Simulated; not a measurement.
# What PBE and r²SCAN cost for RhGaO3

The system is a crystal of composition RhGaO3. A run at the r²SCAN level (5 atoms, 12×12×6 k mesh) needed 57 s, on 1 thread of an Arm Neoverse N1. Every run below took under five minutes.

Starting cell: 5 atoms, space group P-6m2, edges of 3.286, 3.286 and 6.417 Å, angles of 90°, 90° and 120°, 12.00 Å³ per atom. Relaxation of cell and atoms, computed with an electronic-structure code. Further output: populations and fields on a grid. Settings: plane waves to 420 eV with PAW; a 12×12×6 k mesh; spin-polarised. PBE took 4.8 min on 1 thread of an Arm Neoverse N1. Result: relaxed volume 11.94 Å³/atom, no gap.

Another cell: 5 atoms, space group P-6m2, edges of 3.281, 3.281 and 6.403 Å, angles of 90°, 90° and 120°, 11.94 Å³ per atom. Single point with forces and stress, run with an electronic-structure code. Settings: plane waves to 500 eV with PAW; a 12×12×6 k mesh; no spin polarisation. r²SCAN took 57 s on 1 thread of an Arm Neoverse N1. Result: no gap, pressure −6.5 GPa, largest force 0.141 eV/Å.

The r²SCAN run was launched with `dft run input.yaml --threads 1 --pin off --max-ram 2560MiB --backend cpu --events-out ev --progress --plain --runs-dir out`.

Each time is the wall time of a single run on a shared host, where other jobs can slow it. The times of the program are those of a development build of December 2026. With spin, its times can include a search for a lower state. Some runs may not have reached the lowest state. The results hold for the settings shown, and need not be converged.
